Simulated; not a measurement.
# RhCuZn2 at 2 levels of theory: results, times and hardware

The system is a crystal of composition RhCuZn2. A relaxation of cell and atoms at the r²SCAN level (4 atoms, 14×14×14 k mesh) needed 1.8 min, on 1 thread of an Arm Neoverse V2. Every run below took under five minutes.

Starting cell: 4 atoms, space group Fm-3m, edges of 4.238 Å, angles of 60°, 13.46 Å³ per atom. Relaxations of cell and atoms, run with an electronic-structure code. Settings: a 14×14×14 k mesh; no spin polarisation.

| Method | Basis | Relaxed volume (Å³/atom) | Gap (eV) | Wall time | Hardware |
| --- | --- | --- | --- | --- | --- |
| PBE | PAW, 420 eV | 13.43 | none | 38 s | 1 thread, Arm Neoverse V1 |
| r²SCAN | PAW, 500 eV | 12.91 | none | 1.8 min | 1 thread, Arm Neoverse V2 |

No cost ratio is given, since the runs differ in hardware and settings.

The r²SCAN run was launched with `dft run input.yaml --threads 1 --pin off --max-ram 2560MiB --backend cpu --events-out ev --progress --plain --runs-dir out`.

Times are wall-clock times, each measured once on a shared host, where other jobs can slow it. The program was a development build of December 2026, and later builds may differ in speed. Results belong to these settings; their convergence is not shown here.
